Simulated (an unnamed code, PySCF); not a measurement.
# What r²SCAN and CCSD(T) cost for C4H7NSeSi

C4H7NSeSi (SMILES [SiH3]Nc1cc[se]c1) has 14 atoms, and is taken here as neutral and with spin multiplicity 1. A run at the CCSD(T)/def2-SVP level (155 basis functions) took 50 s in the unnamed code, on 4 threads of an Arm Neoverse V1.

Neighbour distances include: C–Se 1.87 Å, Si–N 1.75 Å, C–N 1.40 Å, C–C 1.36 to 1.45 Å. Single points, run with the unnamed code. Each run used 4 threads of an Arm Neoverse V1.

| Method | Basis | Energy (hartree) | Correlation energy (hartree) | Wall time | Notes |
| --- | --- | --- | --- | --- | --- |
| MP2 | def2-TZVPP (343 functions) | −2900.09517 | −1.24554 | 14 s | 19 frozen orbitals |
| CCSD(T) | def2-SVP (155 functions) | −2899.32869 | −1.11668 | 50 s | 19 frozen orbitals |

No ratio is drawn from the two times, since the runs differ in settings.

Another geometry was used too. Neighbour distances include: C–Se 1.85 to 1.86 Å, Si–N 1.73 Å, C–N 1.38 Å, C–C 1.35 to 1.43 Å. TDDFT calculation with polarisability, run with PySCF 2.14.0 (with in-house routines). Settings: def2-SVPD (221 functions); density fitting; PBE0 (6 singlets and 2 triplets). Result: lowest singlet excitation 4.46 eV, HOMO–LUMO gap 5.28 eV.

Neighbour distances include: C–Se 1.85 to 1.86 Å, Si–N 1.73 Å, C–N 1.38 Å, C–C 1.35 to 1.43 Å. Single point, computed with the unnamed code. Settings: def2-SVP (155 functions); no search from other starts. r²SCAN-D4 took 2.5 s on 4 threads of an Arm Neoverse V1. Result: energy −2901.73597 hartree.

The CCSD(T)/def2-SVP run was launched with `dft run input.yaml --threads 4 --pin off --max-ram 7830MiB --events-out events.jsonl --progress --plain --runs-dir runs`.

Each time is the wall time of a single run on a host shared with other jobs, which makes it rough. The times of the unnamed code are those of a development build of December 2026. Unless noted, its times include a search for a lower state from other starts. Results belong to these settings; their convergence is not shown here.
